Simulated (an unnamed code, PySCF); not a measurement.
# The cost of calculations on C3H9FSSi2

C3H9FSSi2 (SMILES C=C[Si](C)(F)S[SiH3]) has 16 atoms, and is taken here as neutral and with spin multiplicity 1. A run at the CCSD(T)/def2-SVP level (155 basis functions) needed 35 s in the unnamed code, on 4 threads of an Arm Neoverse V1.

Neighbour distances include: Si–S 2.15 to 2.16 Å, Si–F 1.64 Å, Si–C 1.86 Å, C–C 1.34 Å. Single points, run with the unnamed code. Hardware for each run: 4 threads of an Arm Neoverse V1.
- MP2 (def2-TZVPP, 376 functions; 19 frozen orbitals): 16 s; energy −1195.09945 hartree, correlation energy −1.17003 hartree
- CCSD(T) (def2-SVP, 155 functions; 19 frozen orbitals): 35 s; energy −1194.34815 hartree, correlation energy −1.02647 hartree

No ratio is drawn from the two times, since the runs differ in settings.

Another geometry was used too. Neighbour distances include: Si–S 2.15 Å, Si–F 1.63 Å, Si–C 1.88 to 1.89 Å, C–C 1.32 Å. NMR calculation with field gradients, run with PySCF 2.14.0 (with in-house routines). Settings: pcSseg-1 (185 functions); density fitting; PBE0. Result: mean C shielding 89.7 ppm, mean H shielding 27.83 ppm, HOMO–LUMO gap 6.69 eV.

Another geometry was used too. Neighbour distances include: Si–S 2.15 to 2.16 Å, Si–F 1.63 Å, Si–C 1.87 to 1.89 Å, C–C 1.32 Å. Single point, computed with the unnamed code. Settings: def2-SVP (155 functions); no search from other starts. r²SCAN-D4 took 2.4 s on 4 threads of an Arm Neoverse V1. Result: energy −1196.19484 hartree.

The CCSD(T)/def2-SVP run was launched with `dft run input.yaml --threads 4 --pin off --max-ram 7830MiB --events-out events.jsonl --progress --plain --runs-dir runs`.

Times are wall-clock times, each measured once on a shared host, where other jobs can slow it. The unnamed code was a development build of December 2026, and later builds may differ in speed. Unless noted, its times include a search for a lower state from other starts. Results belong to these settings; their convergence is not shown here.
